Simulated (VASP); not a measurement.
# What PBE and PBE0 cost for TaN

The system is TaN in a periodic box. A run at the PBE0 level (2 atoms, 1×1×1 k mesh) needed 4.4 min in VASP, with 4 MPI ranks on an Intel Xeon Platinum 8488C (Sapphire Rapids). Every run below took under five minutes.

Cell: 2 atoms, edges of 12.000, 12.000 and 13.000 Å, angles of 90°. Single points with forces and stress, run with VASP 6.6.1. Settings: plane waves to 1100 eV with PAW (N_h, Ta_pv); a 1×1×1 k mesh; no spin polarisation.

| Method | Gap (eV) | Largest force (eV/Å) | Wall time | Hardware |
| --- | --- | --- | --- | --- |
| PBE | 0.93 | 0.042 | 2.8 min | 4 MPI ranks, Intel Xeon Platinum 8375C (Ice Lake) |
| PBE0 | 2.92 | 1.405 | 4.4 min | 4 MPI ranks, Intel Xeon Platinum 8488C (Sapphire Rapids) |

No cost ratio is given, since the runs differ in hardware and settings. From PBE to PBE0 the gap goes from 0.93 to 2.92 eV. The time of PBE0 includes a first step with PBE, which took 2.3 min.

Each step of the PBE0 run was launched with `mpirun -np 4 vasp_gam > vasp.out`.

Each time is the wall time of a single run on a shared host, where other jobs can slow it. Gaps lie between the cell's highest filled and lowest empty level on the k mesh. The results hold for the settings shown, and need not be converged.
